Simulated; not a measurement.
# How long does CCSD(T) take for C2H3CaP?

C2H3CaP (SMILES C#[C][Ca][PH2]) has 7 atoms, and is taken here as neutral and with spin multiplicity 1. A run at the CCSD(T)/def2-TZVP level (153 basis functions) needed 31 s, on 2 threads of an Arm Neoverse V1. Every run below took under a minute.

Neighbour distances include: Ca–P 2.79 Å, Ca–C 2.32 Å, C–C 1.24 Å, P–H 1.44 Å. Single points, computed with an electronic-structure code. Hardware for each run: 2 threads of an Arm Neoverse V1.
- PBE0 (def2-TZVPD, 180 functions; also forces): 6.3 s; energy −1096.52695 hartree, HOMO–LUMO gap 3.81 eV, dipole 3.76 D
- CCSD(T) (def2-TZVP, 153 functions; 12 frozen orbitals): 31 s; energy −1095.70286 hartree, correlation energy −0.73382 hartree

No ratio is drawn from the two times, since the runs differ in settings.

Another geometry was used too. Neighbour distances include: Ca–P 2.59 Å, Ca–C 2.25 Å, C–C 1.21 Å, P–H 1.38 to 1.40 Å. Single point, run with an electronic-structure code. Settings: def2-SVP (85 functions); no search from other starts. r²SCAN-D4 took 1.6 s on 2 threads of an Arm Neoverse V1. Result: energy −1096.52294 hartree.

The CCSD(T)/def2-TZVP run was launched with `dft run input.yaml --threads 2 --pin off --max-ram 4350MiB --events-out events.jsonl --progress --plain --runs-dir runs`.

Each time is the wall time of a single run on a host shared with other jobs, which makes it rough. The times of the program are those of a development build of December 2026. Unless noted, its times include a search for a lower state from other starts. The results hold for the settings shown, and need not be converged.
